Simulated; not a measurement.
C5H6OS: results and run times by method

C5H6OS (SMILES CCC(=O)C=C=S) has 13 atoms, and is taken here as neutral and with spin multiplicity 3, which need not be its ground state. A run at the PBE0/def2-SVPD level (198 basis functions) took 20 s, on 2 threads of an Arm Neoverse V2. Every run below took under a minute.

Neighbour distances: C–S 1.56 Å, C–O 1.21 Å, C–C 1.32 to 1.52 Å, C–H 1.09 to 1.10 Å. Single point, computed with an electronic-structure code. Settings: def2-SVPD (198 functions); unrestricted. PBE0 took 20 s on 2 threads of an Arm Neoverse V2. Result: energy −666.68233 hartree.

Another geometry was used too. Neighbour distances: C–S 1.55 Å, C–O 1.21 Å, C–C 1.30 to 1.52 Å, C–H 1.08 to 1.09 Å. Single point, run with an electronic-structure code. Settings: def2-SVP (132 functions); unrestricted; no search from other starts. r²SCAN-D4 took 6.9 s on 2 threads of an Arm Neoverse V2. Result: energy −666.93457 hartree.

The PBE0/def2-SVPD run was launched with:
    dft run input.yaml --threads 2 --pin off --max-ram 5220MiB --events-out events.jsonl --progress --plain --runs-dir runs

Each time is the wall time of a single run on a host shared with other jobs, which makes it rough. The program was a development build of December 2026, and later builds may differ in speed. Unless noted, its times include a search for a lower state from other starts. The results hold for the settings shown, and need not be converged.
